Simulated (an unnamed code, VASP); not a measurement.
# PdNi3N at 2 levels of theory: results, times and hardware

The system is a crystal of composition PdNi3N. A relaxation of cell and atoms at the r²SCAN level (5 atoms, 10×10×10 k mesh) finished in 5.5 min in the unnamed code, on 1 thread of an Arm Neoverse V1.

Starting cell: 5 atoms, space group Pm-3m, edges of 3.802 Å, angles of 90°, 10.99 Å³ per atom. Relaxation of cell and atoms, computed with the unnamed code. Further output: populations. Settings: plane waves to 500 eV with PAW; a 10×10×10 k mesh; spin-polarised. r²SCAN took 5.5 min on 1 thread of an Arm Neoverse V1. Result: relaxed volume 10.68 Å³/atom, no gap, net moment 1.87 μB.

Starting cell: 5 atoms, space group Pm-3m, edges of 3.665 Å, angles of 90°, 9.85 Å³ per atom. Relaxation of cell and atoms, computed with VASP 6.6.1. Further output: populations. Settings: plane waves to 600 eV with PAW (N, Ni, Pd); a 6×6×6 k mesh; spin-polarised; PBEsol with 1 MPI rank on an AMD EPYC 7R13 (Zen 3). Result: relaxed volume 10.49 Å³/atom, no gap.

A busy host probably lengthened the run of PBEsol.

The r²SCAN run was launched with `dft run input.yaml --threads 1 --pin off --max-ram 2560MiB --backend cpu --events-out ev --progress --plain --runs-dir out`.

Times are wall-clock times, each measured once on a shared host, where other jobs can slow it. The times of the unnamed code are those of a development build of December 2026. With spin, its times can include a search for a lower state. Some runs may not have reached the lowest state. The results hold for the settings shown, and need not be converged.
